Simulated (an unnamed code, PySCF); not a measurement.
# The cost of calculations on CH4Cl3NSi

CH4Cl3NSi (SMILES CN[Si](Cl)(Cl)Cl) has 10 atoms, and is taken here as neutral and with spin multiplicity 1. A run at the CCSD(T)/def2-TZVPP level (286 basis functions) finished in 2.4 min in the unnamed code, on 8 threads of an Arm Neoverse V2.

Neighbour distances include: Si–Cl 2.03 to 2.04 Å, Si–N 1.68 Å, C–N 1.45 Å, N–H 1.01 Å. Single points, computed with the unnamed code. Hardware for each run: 8 threads of an Arm Neoverse V2.

| Method | Basis | Energy (hartree) | Correlation energy (hartree) | HOMO–LUMO gap (eV) | Dipole (D) | Wall time | Notes |
| --- | --- | --- | --- | --- | --- | --- | --- |
| LDA | def2-TZVPP (286 functions) | −1759.20864 | – | 5.39 | – | 1.5 s |  |
| revPBE-D4 | def2-TZVPP (286 functions) | −1765.32340 | – | 5.56 | – | 1.4 s |  |
| B97M-V | def2-TZVPP (286 functions) | −1765.20596 | – | 6.36 | – | 6.5 s |  |
| r²SCAN-D4 | def2-TZVPP (286 functions) | −1765.47722 | – | 6.22 | 2.60 | 3.4 s | also forces |
| CAM-B3LYP-D4 | def2-TZVPP (286 functions) | −1765.65426 | – | 10.41 | – | 2.9 s |  |
| HSE06-D4 | def2-TZVPP (286 functions) | −1764.93248 | – | 7.16 | – | 2.8 s |  |
| PBE0-D4 | def2-TZVPP (286 functions) | −1764.96778 | – | 7.95 | – | 2.6 s |  |
| PBE-QIDH | def2-TZVPP (286 functions) | −1764.61484 | – | – | – | 3.8 s | 22 frozen orbitals |
| MP2 | def2-QZVPP (514 functions) | −1763.57561 | −1.16074 | – | – | 14 s | 22 frozen orbitals |
| RPA@PBE | def2-TZVPP (286 functions) | −1764.02813 | −1.73568 | – | – | 3.5 s | 22 frozen orbitals |
| CCSD(T) | def2-TZVPP (286 functions) | −1763.53967 | −1.17674 | – | – | 2.4 min | 22 frozen orbitals |

At the same numerical settings on the same kind of machine, PBE-QIDH/def2-TZVPP took about 2.5 times as long as LDA/def2-TZVPP, RPA@PBE/def2-TZVPP about 2.3 times and CCSD(T)/def2-TZVPP about 99 times. No ratio to LDA/def2-TZVPP is drawn for r²SCAN-D4/def2-TZVPP or MP2/def2-QZVPP, since the runs differ in settings.

Another geometry was used too. Neighbour distances include: Si–Cl 2.05 Å, Si–N 1.69 Å, C–N 1.44 Å, N–H 1.01 Å. NMR calculations, run with PySCF 2.14.0 (with in-house routines). Settings: pcSseg-1 (150 functions); density fitting. Each run used 1 thread of an Intel Xeon Platinum 8488C (Sapphire Rapids).

| Method | Mean C shielding (ppm) | Mean H shielding (ppm) | HOMO–LUMO gap (eV) | Notes |
| --- | --- | --- | --- | --- |
| KT2 | 153.5 | 28.83 | 5.27 |  |
| PBE0 | 156.4 | 29.01 | 7.82 | also field gradients and fields on a grid |

The CCSD(T)/def2-TZVPP run was launched with `dft run in.yaml --threads 8 --pin off --events-out ev --progress --plain --max-ram 18278MiB`.

Times are wall-clock times, each measured once on a shared host, where other jobs can slow it. The unnamed code was a development build of December 2026, and later builds may differ in speed. Unless noted, its times include a search for a lower state from other starts. Results belong to these settings; their convergence is not shown here.
